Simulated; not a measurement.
# GaSi2H3 at 2 levels of theory: results, times and hardware

GaSi2H3 has 6 atoms, and is taken here as neutral and with spin multiplicity 1. A run at the r²SCAN-D4/def2-SVP level (83 basis functions) needed 4.8 s, on 1 thread of an AMD EPYC (Zen 3). Every run below took under ten seconds.

Neighbour distances: Ga–Si 2.66 Å, Si–Si 2.40 Å, Si–H 1.50 to 1.51 Å. No bond of normal length joins GaSi2H2 and H, which come within 2.18 Å. Single points, run with an electronic-structure code. Hardware for each run: 1 thread of an AMD EPYC (Zen 3).
- r²SCAN-D4 (def2-SVP, 83 functions; no search from other starts): 4.8 s; energy −2505.01113 hartree, HOMO–LUMO gap 1.30 eV
- HF (STO-3G, 39 functions): 3.6 s; energy −2473.52648 hartree

No ratio is drawn from the two times, since the runs differ in settings.

The r²SCAN-D4/def2-SVP run was launched with `dft run input.yaml --threads 1 --pin off --max-ram 2610MiB --events-out events.jsonl --progress --plain --runs-dir runs`.

Times are wall-clock times, each measured once on a shared host, where other jobs can slow it. The times of the program are those of a development build of December 2026. Unless noted, its times include a search for a lower state from other starts. The results hold for the settings shown, and need not be converged.
